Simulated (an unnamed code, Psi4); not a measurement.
# C2H2BF: r²SCAN and MN15

C2H2BF (SMILES C#CBF) has 6 atoms, and is taken here as neutral and with spin multiplicity 3, which need not be its ground state. A run at the MN15/pcseg-0 level (40 basis functions) took 8.7 s in Psi4, on 1 thread of an AMD EPYC 9B45 (Zen 5).

Neighbour distances include: B–F 1.32 Å, C–C 1.21 Å, B–C 1.52 Å, C–H 1.07 Å. Single point with forces, computed with Psi4 1.11. Settings: pcseg-0 (40 functions); unrestricted. MN15 took 8.7 s on 1 thread of an AMD EPYC 9B45 (Zen 5). Result: energy −201.13518 hartree, dipole 3.91 D.

Another geometry was used too. Neighbour distances include: B–F 1.32 Å, C–C 1.20 Å, B–C 1.51 Å, C–H 1.05 Å. Single point, computed with the unnamed code. Settings: def2-SVP (66 functions); unrestricted; no search from other starts; r²SCAN-D4. Result: energy −201.66495 hartree.

The MN15/pcseg-0 run was launched with `psi4 --qcschema job.json -n 1 --memory 1600MB`.

Times are wall-clock times, each measured once on a host shared with other jobs, which makes it rough. The unnamed code was a development build of December 2026. The results hold for the settings shown, and need not be converged.
